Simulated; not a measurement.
Timings for C2H2Sn: r²SCAN, CCSD(T) and more

C2H2Sn (SMILES [CH]1=[Sn]=[CH]1) has 5 atoms, and is taken here as neutral and with spin multiplicity 1. A run at the CCSD(T)/def2-TZVPP level (140 basis functions) finished in 52 s, on 1 thread of an Intel Xeon at 2.5 GHz (Skylake/Cascade Lake). Every run below took under a minute.

Neighbour distances: Sn–C 2.15 Å, C–C 1.33 Å, C–H 1.10 Å. Single points, computed with an electronic-structure code. Settings: core potential. Hardware for each run: 1 thread of an Intel Xeon at 2.5 GHz (Skylake/Cascade Lake).

Method   Basis                       Energy (hartree)  Correlation energy (hartree)  HOMO–LUMO gap (eV)  Dipole (D)  Wall time  Notes
PBE0     def2-TZVPD (148 functions)  −291.57901        –                             4.08                0.40        9.0 s      also forces
CCSD(T)  def2-TZVPP (140 functions)  −290.85539        −0.65339                      –                   –           52 s       6 frozen orbitals

No cost ratio is given, since the runs differ in settings.

Another geometry was used too. Neighbour distances: Sn–C 2.14 Å, C–C 1.34 Å, C–H 1.08 Å. Single point, run with an electronic-structure code. Settings: def2-SVP (64 functions); no search from other starts; core potential. r²SCAN-D4 took 2.9 s on 1 thread of an Intel Xeon at 2.5 GHz (Skylake/Cascade Lake). Result: energy −291.60632 hartree.

The CCSD(T)/def2-TZVPP run was launched with:
    dft run input.yaml --threads 1 --pin off --max-ram 2610MiB --events-out events.jsonl --progress --plain --runs-dir runs

Times are wall-clock times, each measured once on a shared host, where other jobs can slow it. The program was a development build of December 2026, and later builds may differ in speed. Unless noted, its times include a search for a lower state from other starts. The results hold for the settings shown, and need not be converged.
